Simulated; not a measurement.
# The cost of calculations on SiPH3Cl3F

SiPH3Cl3F has 9 atoms, and is taken here as neutral and with spin multiplicity 1. A geometry optimisation at the PBE0/def2-SVP level (119 basis functions) finished in 46 s, on 4 threads of an Intel Xeon Platinum 8559C (Emerald Rapids).

Neighbour distances at the start: Si–Cl 2.05 to 2.07 Å, Si–P 2.20 Å, P–H 1.42 to 1.43 Å, F–H 0.92 Å. No bond of normal length joins SiPH2Cl3 and HF, which come within 2.62 Å. Geometry optimisation, computed with an electronic-structure code. Settings: def2-SVP (119 functions). PBE0 took 46 s on 4 threads of an Intel Xeon Platinum 8559C (Emerald Rapids). Result: energy −2111.73965 hartree, dipole 3.11 D.

Neighbour distances at the start: Si–Cl 2.05 to 2.07 Å, Si–P 2.21 Å, P–H 1.41 Å, F–H 0.91 Å. No bond of normal length joins SiPH2Cl3 and HF, which come within 2.62 Å. Geometry optimisation, run with an electronic-structure code. Settings: def2-SVP (119 functions). HF took 45 s on 2 threads of an Arm Neoverse V1. Result: energy −2108.79913 hartree, dipole 3.38 D.

The PBE0 run was launched with `dft run input.yaml --threads 4 --pin off --max-ram 5120MiB --backend cpu --events-out ev --progress --plain --runs-dir out`.

Each time is the wall time of a single run on a shared host, where other jobs can slow it. The program was a development build of December 2026, and later builds may differ in speed. Unless noted, its times include a search for a lower state from other starts. Results belong to these settings; their convergence is not shown here.
